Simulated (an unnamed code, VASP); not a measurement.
# MgYGa at 2 levels of theory: results, times and hardware

The system is a crystal of composition MgYGa. A run at the HSE06 level (9 atoms, 2×2×3 k mesh) finished in 7.7 min in VASP, with 4 MPI ranks on an Intel Xeon Platinum 8375C (Ice Lake).

Cell: 9 atoms, space group P-62m, edges of 7.221, 7.221 and 4.391 Å, angles of 90°, 90° and 60°, 22.03 Å³ per atom. Single point with forces and stress, run with VASP 6.6.1. Settings: plane waves to 520 eV with PAW (Ga_d, Mg, Y_sv); a 2×2×3 k mesh; no spin polarisation. HSE06 (PRECFOCK = Fast) took 7.7 min with 4 MPI ranks on an Intel Xeon Platinum 8375C (Ice Lake). Result: no gap, pressure 1.9 GPa, largest force 0.081 eV/Å.

The time of HSE06 includes a first step with PBE, which took 25 s.

Starting cell: 9 atoms, space group P-62m, edges of 7.263, 7.263 and 4.424 Å, angles of 90°, 90° and 120°, 22.46 Å³ per atom. Relaxation of cell and atoms, computed with the unnamed code. Settings: plane waves to 420 eV with PAW; a 6×6×8 k mesh; no spin polarisation; PBE. Result: relaxed volume 22.71 Å³/atom, no gap.

Each step of the HSE06 run was launched with `mpirun -np 4 vasp_std > vasp.out`.

Each time is the wall time of a single run on a host shared with other jobs, which makes it rough. The 2×2×3 mesh is coarse, and a denser one would cost more. The results hold for the settings shown, and need not be converged.
